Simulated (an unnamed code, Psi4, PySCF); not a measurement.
What CCSD(T) cost for GaN2H4F

GaN2H4F (SMILES [NH2][Ga]([NH2])[F]) has 8 atoms, and is taken here as neutral and with spin multiplicity 1. A run at the CCSD(T)/def2-TZVPP level (197 basis functions) needed 68 s in the unnamed code, on 4 threads of an Intel Xeon Platinum 8259CL (Cascade Lake).

Neighbour distances: Ga–F 1.76 Å, Ga–N 1.81 Å, N–H 1.01 Å. Single points, computed with the unnamed code. Each one ran with 4 threads of an Intel Xeon Platinum 8259CL (Cascade Lake).

Method        Basis                       Energy (hartree)  Correlation energy (hartree)  HOMO–LUMO gap (eV)  Dipole (D)  Wall time  Notes
BLYP-D4       def2-TZVPP (197 functions)  −2136.83135       –                             4.58                –           1.6 s
revPBE-D4     def2-TZVPP (197 functions)  −2136.59518       –                             4.76                –           1.8 s
B97M-V        def2-TZVPP (197 functions)  −2136.36590       –                             5.19                –           5.0 s
r²SCAN-D4     def2-TZVPP (197 functions)  −2136.68493       –                             5.47                2.79        2.8 s      also forces
CAM-B3LYP-D4  def2-TZVPP (197 functions)  −2136.85211       –                             9.37                –           3.1 s
HSE06-D4      def2-TZVPP (197 functions)  −2136.31165       –                             6.30                –           3.5 s
PBE0-D4       def2-TZVPP (197 functions)  −2136.32202       –                             7.08                –           2.3 s
PBE-QIDH      def2-TZVPP (197 functions)  −2135.96057       –                             –                   –           3.4 s      12 frozen orbitals
MP2           def2-QZVPP (380 functions)  −2135.36934       −1.21261                      –                   –           19 s       12 frozen orbitals
RPA@PBE       def2-TZVPP (197 functions)  −2135.42820       −1.38701                      –                   –           5.5 s      12 frozen orbitals
CCSD(T)       def2-TZVPP (197 functions)  −2135.05388       −0.94859                      –                   –           68 s       12 frozen orbitals

With matching settings and hardware, PBE-QIDH/def2-TZVPP took about 2.1 times as long as BLYP-D4/def2-TZVPP, RPA@PBE/def2-TZVPP about 3.3 times and CCSD(T)/def2-TZVPP about 41 times. No ratio to BLYP-D4/def2-TZVPP is drawn for r²SCAN-D4/def2-TZVPP or MP2/def2-QZVPP, since the runs differ in settings.

Neighbour distances: Ga–F 1.76 Å, Ga–N 1.81 Å, N–H 1.01 Å. Single points, computed with PySCF 2.14.0. Settings: def2-TZVPP (197 functions). Each one ran with 1 thread of an Arm Neoverse V1.

Method     Energy (hartree)  Correlation energy (hartree)  HOMO–LUMO gap (eV)  Dipole (D)  Notes
PBE-D4     −2136.27798       –                             4.72                2.75
r²SCAN-D4  −2136.68494       –                             5.47                2.79
PBE0-D4    −2136.32206       –                             7.08                2.81
B2PLYP     −2136.29683       –                             –                   –           12 frozen orbitals
MP2        −2135.01466       −0.90936                      –                   –           12 frozen orbitals

No ratio to PBE-D4 is drawn for the higher levels, since the runs differ in settings.

Neighbour distances: Ga–F 1.76 Å, Ga–N 1.81 Å, N–H 1.01 Å. Single points, run with Psi4 1.11. Settings: density fitting. Each run used 2 threads of an Intel Xeon Platinum 8259CL (Cascade Lake).

Method     Basis                       Energy (hartree)  Correlation energy (hartree)  HOMO–LUMO gap (eV)  Dipole (D)  Notes
PBE-D4     def2-TZVPP (197 functions)  −2136.27811       –                             4.73                2.74
r²SCAN-D4  def2-TZVPP (197 functions)  −2136.68504       –                             5.48                2.78
ωB97M-V    def2-TZVPP (197 functions)  −2136.62423       –                             11.14               2.76
MP2        def2-QZVPP (380 functions)  −2135.36896       −1.21243                      –                   –           12 frozen orbitals; density fitting for correlation
CCSD(T)    def2-TZVPP (197 functions)  −2135.05437       −0.94925                      –                   –           12 frozen orbitals; density fitting for correlation

No ratio to PBE-D4/def2-TZVPP is drawn for the higher levels, since the runs differ in settings.

The CCSD(T)/def2-TZVPP (unnamed code) run was launched with:
    dft run in.yaml --threads 4 --pin off --events-out ev --progress --plain --max-ram 10444MiB

Times are wall-clock times, each measured once on a host shared with other jobs, which makes it rough. The unnamed code was a development build of December 2026, and later builds may differ in speed. Unless noted, its times include a search for a lower state from other starts. Results belong to these settings; their convergence is not shown here.
